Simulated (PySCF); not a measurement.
# C11H14SSi at 2 levels of theory: results, times and hardware

C11H14SSi (SMILES C[Si](C)(C)c1cc2ccccc2s1) has 27 atoms, and is taken here as neutral and with spin multiplicity 1. A run at the PBE0/6-31G* level (218 basis functions) took 26 s in PySCF, on 1 thread of an Arm Neoverse V2.

Neighbour distances: C–S 1.74 to 1.75 Å, Si–C 1.89 to 1.91 Å, C–C 1.36 to 1.42 Å, C–H 1.08 to 1.09 Å. Single point, computed with PySCF 2.14.0 (with in-house routines). Settings: 6-31G* (218 functions); density fitting. PBE0 took 26 s on 1 thread of an Arm Neoverse V2. Result: energy −1114.51914 hartree, HOMO–LUMO gap 5.46 eV, dipole 0.94 D.

The geometry is the same as above. NMR calculation, run with PySCF 2.14.0 (with in-house routines). Settings: 6-31G* (218 functions); density fitting. KT3 took 73 s on 1 thread of an Arm Neoverse V2. Result: mean C shielding 108.9 ppm, mean H shielding 29.75 ppm, HOMO–LUMO gap 3.76 eV.

Times are wall-clock times, each measured once on a host shared with other jobs, which makes it rough. The results hold for the settings shown, and need not be converged.
